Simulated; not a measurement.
# The cost of calculations on C4H6CrS4

C4H6CrS4 has 15 atoms, and is taken here with a charge of +1 and with spin multiplicity 4, which need not be its ground state. A run at the r²SCAN-D4/def2-SVP level (189 basis functions) needed 6.3 s, on 8 threads of an AMD EPYC 7R43 (Zen 3). Every run below took under ten seconds.

Neighbour distances include: Cr–S 2.18 to 2.32 Å, Cr–C 2.51 Å, C–S 1.65 to 1.82 Å, C–C 1.46 to 1.48 Å. Single points, run with an electronic-structure code. Settings: unrestricted. Hardware for each run: 8 threads of an AMD EPYC 7R43 (Zen 3).
- r²SCAN-D4 (def2-SVP, 189 functions; no search from other starts): 6.3 s; energy −2792.15598 hartree
- HF (STO-3G, 80 functions): 7.2 s; energy −2758.22286 hartree

No cost ratio is given, since the runs differ in settings. ⟨S²⟩ of the unrestricted determinant reaches 4.25, against 3.75 for a pure spin state.

The r²SCAN-D4/def2-SVP run was launched with `dft run input.yaml --threads 8 --pin off --max-ram 13920MiB --events-out events.jsonl --progress --plain --runs-dir runs`.

Times are wall-clock times, each measured once on a host shared with other jobs, which makes it rough. The program was a development build of December 2026, and later builds may differ in speed. Unless noted, its times include a search for a lower state from other starts. The results hold for the settings shown, and need not be converged.
